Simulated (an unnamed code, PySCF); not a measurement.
What PBE and CCSD(T) cost for C5H10O

C5H10O (SMILES CC(=O)C(C)C) has 16 atoms, and is taken here as neutral and with spin multiplicity 1. A run at the CCSD(T)/def2-TZVPP level (326 basis functions) finished in 19 s in the unnamed code, on one NVIDIA H100 GPU and 2 threads of an AMD EPYC 7R13 (Zen 3).

Neighbour distances: C–O 1.21 Å, C–C 1.51 to 1.53 Å, C–H 1.09 Å. Single points, computed with the unnamed code. Hardware for each run: one NVIDIA H100 GPU and 2 threads of an AMD EPYC 7R13 (Zen 3).

Method     Basis                       Energy (hartree)  Correlation energy (hartree)  HOMO–LUMO gap (eV)  Dipole (D)  Wall time  Notes
PBE-D4     def2-TZVPP (326 functions)  −271.54059        –                             3.97                2.83        4.9 s      also forces
r²SCAN-D4  def2-TZVPP (326 functions)  −271.72788        –                             4.52                2.95        7.0 s      also forces
B3LYP-D4   def2-TZVPP (326 functions)  −271.91456        –                             6.23                2.98        6.5 s      also forces
PBE0-D4    def2-TZVPP (326 functions)  −271.57084        –                             6.74                –           4.1 s
ωB97X-V    def2-TZVPP (326 functions)  −271.80729        –                             11.57               –           7.0 s
B2PLYP     def2-TZVPP (326 functions)  −271.64865        –                             –                   –           11 s       6 frozen orbitals
MP2        def2-QZVPP (642 functions)  −271.31031        −1.16198                      –                   –           11 s       6 frozen orbitals
CCSD(T)    def2-TZVPP (326 functions)  −271.32227        −1.18655                      –                   –           19 s       6 frozen orbitals

No ratio to PBE-D4/def2-TZVPP is drawn for the higher levels, because of different settings or a GPU on a shared host.

Another geometry was used too. Neighbour distances: C–O 1.21 Å, C–C 1.51 to 1.53 Å, C–H 1.09 to 1.10 Å. NMR calculations, run with PySCF 2.14.0 (with in-house routines). Settings: pcSseg-2 (356 functions); density fitting. Each one ran with 1 thread of an Arm Neoverse V1.

Method   Mean C shielding (ppm)  Mean H shielding (ppm)  HOMO–LUMO gap (eV)
KT3      118.4                   30.10                   4.24
ωB97X-D  117.5                   30.12                   10.53

The CCSD(T)/def2-TZVPP run was launched with:
    dft run in.yaml --threads 2 --pin off --events-out ev --progress --plain --max-ram 32768MiB --backend cuda --devices 0, --max-vram 18GiB

Each time is the wall time of a single run on a shared host, where other jobs can slow it. Other jobs may have used the GPU too. The times of the unnamed code are those of a development build of December 2026. Unless noted, its times include a search for a lower state from other starts. The results hold for the settings shown, and need not be converged.
